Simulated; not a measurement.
# Timings for C2HFSi: HF and r²SCAN

C2HFSi has 5 atoms, and is taken here as neutral and with spin multiplicity 1. A run at the r²SCAN-D4/def2-SVP level (65 basis functions) took 2.7 s, on 1 thread of an AMD EPYC 7R43 (Zen 3). Every run below took under ten seconds.

Neighbour distances: Si–C 1.73 Å, C–F 1.29 Å, C–H 1.08 Å. No bond of normal length joins CHSi and CF, which come within 2.19 Å. Single points, computed with an electronic-structure code. Each one ran with 1 thread of an AMD EPYC 7R43 (Zen 3).
- r²SCAN-D4 (def2-SVP, 65 functions; no search from other starts): 2.7 s; energy −465.42872 hartree
- HF (STO-3G, 25 functions): 0.30 s; energy −458.50681 hartree

No ratio is drawn from the two times, since the runs differ in settings.

The r²SCAN-D4/def2-SVP run was launched with `dft run input.yaml --threads 1 --pin off --max-ram 2610MiB --events-out events.jsonl --progress --plain --runs-dir runs`.

Each time is the wall time of a single run on a host shared with other jobs, which makes it rough. The program was a development build of December 2026, and later builds may differ in speed. Unless noted, its times include a search for a lower state from other starts. Results belong to these settings; their convergence is not shown here.
